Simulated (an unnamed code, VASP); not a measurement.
# Timings for CdCl2: PBE, HSE06 and more

The system is a crystal of composition CdCl2. A run at the HSE06 level (3 atoms, 6×6×4 k mesh) finished in 1.7 min in the unnamed code, on 1 thread of an Intel Xeon Platinum 8259CL (Cascade Lake).

Cell: 3 atoms, space group P-3m1, edges of 3.854, 3.854 and 5.842 Å, angles of 90°, 90° and 120°, 25.05 Å³ per atom. Single points, run with the unnamed code. Settings: a 6×6×4 k mesh; no spin polarisation. Each run used 1 thread of an Intel Xeon Platinum 8259CL (Cascade Lake).

| Method | Basis | Gap (eV) | Pressure (GPa) | Largest force (eV/Å) | Wall time | Notes |
| --- | --- | --- | --- | --- | --- | --- |
| PBE-D3(BJ) | PAW, 420 eV | 3.55 | – | – | 3.0 s | started from an earlier run; also analysis of states |
| r²SCAN | PAW, 500 eV | 4.18 | – | – | 6.8 s | started from an earlier run; also analysis of states |
| HSE06 | PAW, 420 eV | 4.92 | 0.4 | 0.182 | 1.7 min | also forces, stress, DOS and populations |

No ratio to PBE-D3(BJ) is drawn for r²SCAN or HSE06, since the runs differ in settings. The gap is 1.37 eV wider with HSE06 than with PBE-D3(BJ).

Another cell: 3 atoms, space group P-3m1, edges of 3.829, 3.829 and 5.829 Å, angles of 90°, 90° and 120°, 24.67 Å³ per atom. Single points with forces and stress, run with VASP 6.6.1. Settings: plane waves to 520 eV with PAW (Cd, Cl); no spin polarisation. Each one ran with 1 MPI rank on an Intel Xeon 6975P-C (Granite Rapids).

| Method | k mesh | Gap (eV) | Pressure (GPa) | Largest force (eV/Å) |
| --- | --- | --- | --- | --- |
| LDA | 6×6×4 | 3.29 | −2.3 | 0.248 |
| r²SCAN | 6×6×4 | 4.24 | 1.2 | 0.035 |
| HSE06 | 6×6×2 | 5.00 | 1.5 | 0.038 |

The gap is 0.95 eV wider with r²SCAN than with LDA.

The HSE06 (unnamed code) run was launched with `dft run input.yaml --threads 1 --pin off --max-ram 2048MiB --backend cpu --events-out ev --progress --plain --runs-dir out`.

Each time is the wall time of a single run on a shared host, where other jobs can slow it. The unnamed code was a development build of December 2026, and later builds may differ in speed. Gaps are read on the k mesh, which can miss the band edges. The results hold for the settings shown, and need not be converged.
